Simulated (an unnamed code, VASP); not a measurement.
# AuSi63: results and run times by method

The system is a supercell of composition AuSi63 with a charge of +1 per cell. A run at the HSE06 level (64 atoms, 1×1×1 shifted k mesh) needed 7.7 min in the unnamed code, on 7 threads of an Arm Neoverse V2.

Cell: 64 atoms, edges of 10.866 Å, angles of 90°, 20.04 Å³ per atom. Single points with forces, populations and analysis of states, run with the unnamed code. Settings: a 1×1×1 shifted k mesh; no spin polarisation; symmetry off. Each run used 7 threads of an Arm Neoverse V2.

| Method | Basis | Gap (eV) | Largest force (eV/Å) | Wall time |
| --- | --- | --- | --- | --- |
| r²SCAN | PAW, 500 eV | 0.74 | 0.127 | 60 s |
| HSE06 | PAW, 420 eV | – | 0.252 | 7.7 min |

No ratio is drawn from the two times, since the runs differ in settings. At one k point in this cell, the results of HSE06 may be off.

The cell is the same as above. Single point with forces and stress, computed with VASP 6.6.1. Settings: plane waves to 400 eV with PAW (Au, Si); a 1×1×1 shifted k mesh; no spin polarisation; symmetry off; PBEsol. Result: largest force 0.685 eV/Å.

The forces show that the atoms are well away from equilibrium.

The HSE06 run was launched with `dft run in.yaml --threads 7 --pin off --max-ram 13300MiB --runs-dir r --events-out ev --progress --plain`.

Times are wall-clock times, each measured once on a shared host, where other jobs can slow it. The unnamed code was a development build of December 2026, and later builds may differ in speed. Gaps lie between the cell's highest filled and lowest empty level on the k mesh. The results hold for the settings shown, and need not be converged.
